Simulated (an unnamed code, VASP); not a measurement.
# The cost of calculations on CsBr

The system is a crystal of composition CsBr. A run at the G₀W₀@PBE level (2 atoms, 4×4×4 k mesh) needed 1.8 min in the unnamed code, on one NVIDIA H100 GPU and 2 threads of an AMD EPYC 7R13 (Zen 3).

Cell: 2 atoms, space group F-43m, edges of 5.787 Å, angles of 60°, 68.51 Å³ per atom. Single points, computed with the unnamed code. Settings: a 4×4×4 k mesh; no spin polarisation.

| Method | Basis | Gap (eV) | Pressure (GPa) | Wall time | Hardware | Notes |
| --- | --- | --- | --- | --- | --- | --- |
| PBE | PAW, 420 eV | 3.97 | 0.0 | 1.0 s | 4 threads, Intel Xeon Platinum 8259CL (Cascade Lake) | also forces and stress |
| r²SCAN | PAW, 500 eV | 4.56 | 0.0 | 4.2 s | 2 threads, Intel Xeon Platinum 8259CL (Cascade Lake) | also forces and stress |
| HF | PAW, 420 eV | 10.63 | 0.9 | 69 s | 2 threads, Arm Neoverse V1 | also forces, stress and bands on a path |
| HSE06 | PAW, 420 eV | 5.03 | 0.0 | 60 s | 2 threads, Arm Neoverse V1 | also forces, stress and bands on a path |
| PBE0 | PAW, 420 eV | 5.76 | −0.1 | 60 s | 2 threads, Arm Neoverse V1 | also forces, stress and bands on a path |
| G₀W₀@PBE | PAW, 420 eV | 6.75 | – | 1.8 min | 1 × NVIDIA H100 + 2 threads, AMD EPYC 7R13 (Zen 3) | 1457 empty bands; screening to 260 eV; contour deformation |
| G₀W₀@PBE0 | PAW, 420 eV | 7.42 | – | 66 s | 1 × NVIDIA H100 + 2 threads, AMD EPYC 7R13 (Zen 3) | 751 empty bands; screening to 180 eV; contour deformation |
| G₀W₀@r²SCAN | PAW, 500 eV | 6.97 | – | 33 s | 1 × NVIDIA H100 + 2 threads, AMD EPYC 7R13 (Zen 3) | 751 empty bands; screening to 180 eV; contour deformation |

On like hardware and at like settings, PBE0 took about 0.87 times as long as HF. A ratio under one can come from fewer iterations or a quieter host. No ratio to HF is drawn for G₀W₀@PBE, G₀W₀@PBE0 or G₀W₀@r²SCAN, since the runs differ in hardware and settings. The gap is 1.06 eV wider with HSE06 than with PBE. The 6.75 eV of G₀W₀@PBE is a quasiparticle gap; its starting point has 3.97 eV.

The cell is the same as above. Single points, run with VASP 6.6.1. Settings: no spin polarisation. Hardware for each run: 1 MPI rank on an Intel Xeon Platinum 8488C (Sapphire Rapids).

| Method | Basis | k mesh | Gap (eV) | Pressure (GPa) | Notes |
| --- | --- | --- | --- | --- | --- |
| PBEsol | PAW (Br, Cs_sv), 520 eV | 4×4×4 | 4.04 | −0.4 |  |
| r²SCAN | PAW (Br, Cs_sv), 520 eV | 4×4×4 | 4.55 | 0.0 |  |
| HSE06 | PAW (Br, Cs_sv), 520 eV | 2×2×2 | 5.04 | 0.0 |  |
| G₀W₀@PBE | PAW (Br_GW, Cs_sv_GW), 500 eV | 2×2×2 | 6.43 | – | 366 bands; screening to 60 eV; PRECFOCK = Fast |

The gap is 0.51 eV wider with r²SCAN than with PBEsol. The 6.43 eV of G₀W₀@PBE is a quasiparticle gap; its starting point has 3.96 eV. r²SCAN and HSE06 include a first step with PBE.

The starting cell is the same as above. Relaxation of cell and atoms, computed with VASP 6.6.1. Settings: plane waves to 500 eV with PAW (Br, Cs_sv); a 4×4×4 k mesh; no spin polarisation. HSE06 result: relaxed volume 67.99 Å³/atom, gap 5.04 eV.

HSE06 includes a first relaxation with PBE.

Starting cell: 2 atoms, space group F-43m, edges of 5.793 Å, angles of 60°, 68.72 Å³ per atom. Relaxations of cell and atoms, run with the unnamed code. Settings: a 6×6×6 k mesh; no spin polarisation. Hardware for each run: 2 threads of an Arm Neoverse V1.

| Method | Basis | Relaxed volume (Å³/atom) | Gap (eV) | Wall time | Notes |
| --- | --- | --- | --- | --- | --- |
| PBEsol | PAW, 420 eV | 64.45 | 4.10 | 7.7 s | also fields on a grid |
| r²SCAN | PAW, 500 eV | 68.51 | 4.56 | 10 s |  |

No cost ratio is given, since the runs differ in settings.

The r²SCAN (unnamed code, relaxation) run was launched with `dft run input.yaml --threads 2 --pin off --max-ram 2211MiB --backend cpu --events-out ev --progress --plain --runs-dir out`.

Times are wall-clock times, each measured once on a host shared with other jobs, which makes it rough. Other jobs may have used the GPU too. The times of the unnamed code are those of a development build of December 2026. Gaps are read on the k mesh, which can miss the band edges. The results hold for the settings shown, and need not be converged.
